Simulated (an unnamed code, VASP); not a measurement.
# Cu2SiTe3: results and run times by method

The system is a crystal of composition Cu2SiTe3. A relaxation of cell and atoms at the r²SCAN+rVV10 level (6 atoms, 12×12×4 k mesh) needed 1.9 min in the unnamed code, on 2 threads of an Intel Xeon Platinum 8488C (Sapphire Rapids).

Starting cell: 6 atoms, space group P-3m1, edges of 3.862, 3.862 and 9.558 Å, angles of 90°, 90° and 120°, 20.57 Å³ per atom. Relaxation of cell and atoms, run with the unnamed code. Settings: plane waves to 500 eV with PAW; a 12×12×4 k mesh; no spin polarisation. r²SCAN+rVV10 took 1.9 min on 2 threads of an Intel Xeon Platinum 8488C (Sapphire Rapids). Result: relaxed volume 21.09 Å³/atom, no gap.

The cell is the same as at the start above. Single point with forces and stress, run with VASP 6.6.1. Settings: plane waves to 600 eV with PAW (Cu, Si, Te); a 6×6×2 k mesh; no spin polarisation; PBEsol. Result: no gap, pressure 0.2 GPa, largest force 0.010 eV/Å.

The r²SCAN+rVV10 run was launched with `dft run input.yaml --threads 2 --pin off --max-ram 2211MiB --backend cpu --events-out ev --progress --plain --runs-dir out`.

Times are wall-clock times, each measured once on a host shared with other jobs, which makes it rough. The unnamed code was a development build of December 2026, and later builds may differ in speed. The results hold for the settings shown, and need not be converged.
